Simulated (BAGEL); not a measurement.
# Timings for CH4FGaO: HF, B3LYP and more

CH4FGaO (SMILES C[O][GaH][F]) has 8 atoms, and is taken here as neutral and with spin multiplicity 1. A run at the B3LYP/cc-pVDZ level (89 basis functions) took 11 s in BAGEL, on 1 thread of an Arm Neoverse V2. Every run below took under a minute.

Neighbour distances include: Ga–F 1.75 Å, Ga–O 1.72 Å, C–O 1.42 Å, Ga–H 1.50 Å. Single points, run with BAGEL 1.2.2. Settings: cc-pVDZ (89 functions); density fitting with qzvpp-jkfit. Hardware for each run: 1 thread of an Arm Neoverse V2.

| Method | Energy (hartree) | HOMO–LUMO gap (eV) | Dipole (D) | Wall time |
| --- | --- | --- | --- | --- |
| HF | −2137.76809 | 14.21 | 1.46 | 2.7 s |
| B3LYP | −2140.49600 | 7.06 | 1.49 | 11 s |
| PBE0 | −2139.96685 | 7.60 | 1.47 | 11 s |

No ratio to HF is drawn for B3LYP or PBE0, because of a very short run.

The B3LYP run was launched with `BAGEL_NUM_THREADS=1 BAGEL input.json > input.out`.

Times are wall-clock times, each measured once on a shared host, where other jobs can slow it. The results hold for the settings shown, and need not be converged.
